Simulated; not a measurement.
# Sr2CrO4 at 3 levels of theory: results, times and hardware

The system is a crystal of composition Sr2CrO4. A relaxation of cell and atoms at the r²SCAN level (7 atoms, 14×14×14 k mesh) finished in 34 min, on 2 threads of an Intel Xeon at 2.5 GHz (Skylake/Cascade Lake).

Starting cell: 7 atoms, space group I4/mmm, edges of 6.856 Å, angles of 148.1°, 148.1° and 45.8°, 12.84 Å³ per atom. Relaxations of cell and atoms, run with an electronic-structure code. Further output: populations. Settings: a 14×14×14 k mesh; spin-polarised.

| Method | Basis | Relaxed volume (Å³/atom) | Gap (eV) | Net moment (μB) | Wall time | Hardware | Notes |
| --- | --- | --- | --- | --- | --- | --- | --- |
| PBE | PAW, 420 eV | 13.13 | none | 2.00 | 8.8 min | 2 threads, Arm Neoverse V1 |  |
| PBEsol | PAW, 420 eV | 12.58 | none | 1.93 | 9.3 min | 2 threads, Arm Neoverse V2 |  |
| r²SCAN | PAW, 500 eV | 12.86 | none | 2.00 | 34 min | 2 threads, Intel Xeon at 2.5 GHz (Skylake/Cascade Lake) | also fields on a grid |

No ratio to PBE is drawn for r²SCAN, since the runs differ in hardware and settings.

The r²SCAN run was launched with `dft run input.yaml --threads 2 --pin off --max-ram 5120MiB --backend cpu --events-out ev --progress --plain --runs-dir out`.

Each time is the wall time of a single run on a host shared with other jobs, which makes it rough. The program was a development build of December 2026, and later builds may differ in speed. With spin, its times can include a search for a lower state. Some runs may not have reached the lowest state. The results hold for the settings shown, and need not be converged.
